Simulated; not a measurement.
# C2H4FLiSi: results and run times by method

C2H4FLiSi has 9 atoms, and is taken here as neutral and with spin multiplicity 1. A run at the r²SCAN-D4/def2-SVP level (89 basis functions) finished in 3.6 s, on 1 thread of an Arm Neoverse V1.

Neighbour distances include: Si–C 1.88 Å, Li–Si 2.55 Å, C–C 1.33 Å, Li–F 1.55 Å. Single points, run with an electronic-structure code. Each one ran with 1 thread of an Arm Neoverse V1.

| Method | Basis | Energy (hartree) | Wall time | Notes |
| --- | --- | --- | --- | --- |
| r²SCAN-D4 | def2-SVP (89 functions) | −475.06974 | 3.6 s | no search from other starts |
| HF | STO-3G (33 functions) | −468.04455 | 0.37 s |  |

No ratio is drawn from the two times, since the runs differ in settings.

The r²SCAN-D4/def2-SVP run was launched with `dft run input.yaml --threads 1 --pin off --max-ram 2610MiB --events-out events.jsonl --progress --plain --runs-dir runs`.

Times are wall-clock times, each measured once on a shared host, where other jobs can slow it. The program was a development build of December 2026, and later builds may differ in speed. Unless noted, its times include a search for a lower state from other starts. Results belong to these settings; their convergence is not shown here.
